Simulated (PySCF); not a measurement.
# The cost of calculations on C7H11N

C7H11N (SMILES C=CCC(C#N)CC) has 19 atoms, and is taken here as neutral and with spin multiplicity 1. An NMR calculation at the PBE0/pcSseg-1 level (191 basis functions) finished in 42 s in PySCF, on 1 thread of an Intel Xeon Platinum 8259CL (Cascade Lake).

Neighbour distances: C–N 1.14 Å, C–C 1.32 to 1.54 Å, C–H 1.08 to 1.10 Å. NMR calculations with field gradients, run with PySCF 2.14.0 (with in-house routines). Settings: pcSseg-1 (191 functions); density fitting. Each one ran with 1 thread of an Intel Xeon Platinum 8259CL (Cascade Lake).

| Method | Mean C shielding (ppm) | Mean H shielding (ppm) | HOMO–LUMO gap (eV) | Wall time |
| --- | --- | --- | --- | --- |
| OPBE | 116.5 | 28.86 | 5.75 | 69 s |
| PBE0 | 112.7 | 28.94 | 7.87 | 42 s |

No ratio is drawn from the two times, since the runs differ in settings.

Each time is the wall time of a single run on a shared host, where other jobs can slow it. Results belong to these settings; their convergence is not shown here.
